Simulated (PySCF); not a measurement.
# OsH2O5 at 4 levels of theory: results, times and hardware

OsH2O5 has 8 atoms, and is taken here as neutral and with spin multiplicity 1. A run at the CAM-B3LYP level (112 basis functions) needed 8.5 s in PySCF, on 2 threads of an Arm Neoverse V1, building on an earlier run.

Neighbour distances: Os–O 1.72 to 1.94 Å, O–H 0.98 Å. Single points with forces, computed with PySCF 2.14.0. Settings: Os def2-SVP with ECP60, O def2-SVP, H def2-SVP (112 functions); density fitting; started from an earlier run. Each one ran with 2 threads of an Arm Neoverse V1.
- BLYP: 7.4 s; energy −467.69151 hartree, HOMO–LUMO gap 2.40 eV, dipole 0.33 D
- M06-L: 9.9 s; energy −467.70805 hartree, HOMO–LUMO gap 2.57 eV, dipole 0.29 D
- r²SCAN: 10 s; energy −467.58416 hartree, HOMO–LUMO gap 2.61 eV, dipole 0.32 D
- CAM-B3LYP: 8.5 s; energy −467.46801 hartree, HOMO–LUMO gap 6.63 eV, dipole 0.23 D

No ratio to BLYP is drawn for M06-L, r²SCAN or CAM-B3LYP, because of a start from an earlier run.

The CAM-B3LYP run was launched with `OMP_NUM_THREADS=2 python run.py`.

Times are wall-clock times, each measured once on a host shared with other jobs, which makes it rough. Results belong to these settings; their convergence is not shown here.
